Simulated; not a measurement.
# TeI: results and run times by method

The system is a crystal of composition TeI. A run at the r²SCAN level (8 atoms, 6×6×6 k mesh) took 75 s, on 4 threads of an Arm Neoverse V2.

Cell: 8 atoms, space group C2/m, edges of 4.203, 8.078 and 9.675 Å, angles of 85.7°, 77.5° and 74.9°, 38.70 Å³ per atom. Single points with forces, stress and bands on a path, run with an electronic-structure code. Settings: a 6×6×6 k mesh; no spin polarisation. Each one ran with 4 threads of an Arm Neoverse V2.
- PBE (plane waves to 420 eV with PAW): 43 s; gap 0.68 eV, pressure 1.4 GPa, largest force 0.142 eV/Å
- r²SCAN (plane waves to 500 eV with PAW): 75 s; gap 0.92 eV, pressure 0.8 GPa, largest force 0.034 eV/Å

No ratio is drawn from the two times, since the runs differ in settings.

Starting cell: 8 atoms, edges of 4.188, 7.950 and 9.646 Å, angles of 86.2°, 77.1° and 74.8°, 37.76 Å³ per atom. Relaxation of cell and atoms, run with an electronic-structure code. Settings: plane waves to 500 eV with PAW; a 6×4×4 k mesh; no spin polarisation. r²SCAN+rVV10 took 2.4 min on 4 threads of an Intel Xeon 6975P-C (Granite Rapids). Result: relaxed volume 38.76 Å³/atom, gap 0.93 eV.

The r²SCAN run was launched with `dft run input.yaml --threads 4 --pin off --max-ram 5529MiB --backend cpu --events-out ev --progress --plain --runs-dir out`.

Each time is the wall time of a single run on a shared host, where other jobs can slow it. The program was a development build of December 2026, and later builds may differ in speed. Gaps are read on the k mesh, which can miss the band edges. Results belong to these settings; their convergence is not shown here.
